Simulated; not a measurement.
Timings for TaSi2: PBE, CCSD(T) and more

TaSi2 has 3 atoms, and is taken here with a charge of +1 and with spin multiplicity 3, which need not be its ground state. A run at the CCSD(T)/def2-TZVPP level (140 basis functions) finished in 52 s, on 4 threads of an Arm Neoverse V1, building on an earlier run. Every run below took under a minute.

Neighbour distances: Ta–Si 2.39 Å, Si–Si 2.31 Å. Single points, computed with an electronic-structure code. Settings: unrestricted; no search from other starts; core potential; started from an earlier run. Hardware for each run: 4 threads of an Arm Neoverse V1.

Method      Basis                       Energy (hartree)  Correlation energy (hartree)  Wall time  Notes
PBE-D4      def2-TZVP (114 functions)   −635.37033        –                             4.1 s
r²SCAN-D4   def2-TZVP (114 functions)   −635.59030        –                             14 s
B3LYP-D4    def2-TZVP (114 functions)   −635.67121        –                             5.5 s
LC-ωPBE     def2-TZVP (114 functions)   −635.38108        –                             6.5 s
r²SCAN0-D4  def2-TZVP (114 functions)   −635.52382        –                             14 s
PBE-QIDH    def2-TZVP (114 functions)   −635.05792        –                             5.5 s      10 frozen orbitals
MP2         def2-TZVP (114 functions)   −634.34241        −0.45103                      2.4 s      10 frozen orbitals
RPA@PBE     def2-TZVP (114 functions)   −634.61545        −0.78143                      3.0 s      10 frozen orbitals
CCSD(T)     def2-TZVPP (140 functions)  −634.47669        −0.58410                      52 s       10 frozen orbitals

No ratio to PBE-D4/def2-TZVP is drawn for the higher levels, because of different settings or a start from an earlier run. ⟨S²⟩ of the unrestricted determinant reaches 3.04, against 2.00 for a pure spin state. The T1 diagnostic reaches 0.093, so coupled cluster is less dependable here than usual.

The CCSD(T)/def2-TZVPP run was launched with:
    dft run in.yaml --threads 4 --pin off --events-out ev --progress --plain --max-ram 3916MiB

Times are wall-clock times, each measured once on a shared host, where other jobs can slow it. The times of the program are those of a development build of December 2026. The results hold for the settings shown, and need not be converged.
